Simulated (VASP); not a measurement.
# The cost of calculations on ZnF

The system is a crystal of composition ZnF. A run at the r²SCAN level (2 atoms, 6×6×6 k mesh) needed 24 s in VASP, with 1 MPI rank on an AMD EPYC 9R45 (Zen 5). Every run below took under a minute.

Cell: 2 atoms, space group F-43m, edges of 3.532 Å, angles of 60°, 15.57 Å³ per atom. Single point with fields on a grid, computed with VASP 6.6.1. Settings: plane waves to 520 eV with PAW (F, Zn); a 6×6×6 k mesh; no spin polarisation. r²SCAN took 24 s with 1 MPI rank on an AMD EPYC 9R45 (Zen 5). Result: no gap, pressure 0.5 GPa.

The time of r²SCAN includes a first step with PBE, which took 4.1 s.

Another cell: 2 atoms, space group F-43m, edges of 3.392 Å, angles of 60°, 13.80 Å³ per atom. Single point, run with VASP 6.6.1. Settings: plane waves to 600 eV with PAW (F, Zn); a 12×12×12 k mesh; no spin polarisation. PBE took 30 s with 1 MPI rank on an AMD EPYC (Zen 5). Result: no gap, pressure 14.4 GPa.

Each step of the r²SCAN run was launched with `mpirun -np 1 vasp_std > vasp.out`.

Times are wall-clock times, each measured once on a host shared with other jobs, which makes it rough. The results hold for the settings shown, and need not be converged.
